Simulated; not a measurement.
# What r²SCAN and CCSD(T) cost for C3H5F3OSi

C3H5F3OSi (SMILES FC(F)(F)C1([SiH3])CO1) has 13 atoms, and is taken here as neutral and with spin multiplicity 1. A run at the CCSD(T)/def2-SVP level (141 basis functions) needed 40 s, on 2 threads of an Intel Xeon Platinum 8375C (Ice Lake). Every run below took under a minute.

Neighbour distances include: Si–C 1.91 Å, C–F 1.34 to 1.35 Å, C–O 1.42 to 1.43 Å, C–C 1.48 to 1.52 Å. Single points, run with an electronic-structure code. Each one ran with 2 threads of an Intel Xeon Platinum 8375C (Ice Lake).

| Method | Basis | Energy (hartree) | Correlation energy (hartree) | Wall time | Notes |
| --- | --- | --- | --- | --- | --- |
| MP2 | def2-TZVPP (329 functions) | −780.38583 | −1.58449 | 13 s | 12 frozen orbitals |
| CCSD(T) | def2-SVP (141 functions) | −779.41409 | −1.31190 | 40 s | 12 frozen orbitals |

No cost ratio is given, since the runs differ in settings.

Another geometry was used too. Neighbour distances include: Si–C 1.90 Å, C–F 1.34 to 1.35 Å, C–O 1.39 to 1.41 Å, C–C 1.47 to 1.50 Å. Single point, run with an electronic-structure code. Settings: def2-SVP (141 functions); no search from other starts. r²SCAN-D4 took 2.2 s on 2 threads of an Intel Xeon Platinum 8375C (Ice Lake). Result: energy −780.80887 hartree, HOMO–LUMO gap 7.05 eV.

The CCSD(T)/def2-SVP run was launched with `dft run input.yaml --threads 2 --pin off --max-ram 5220MiB --events-out events.jsonl --progress --plain --runs-dir runs`.

Each time is the wall time of a single run on a shared host, where other jobs can slow it. The program was a development build of December 2026, and later builds may differ in speed. Unless noted, its times include a search for a lower state from other starts. Results belong to these settings; their convergence is not shown here.
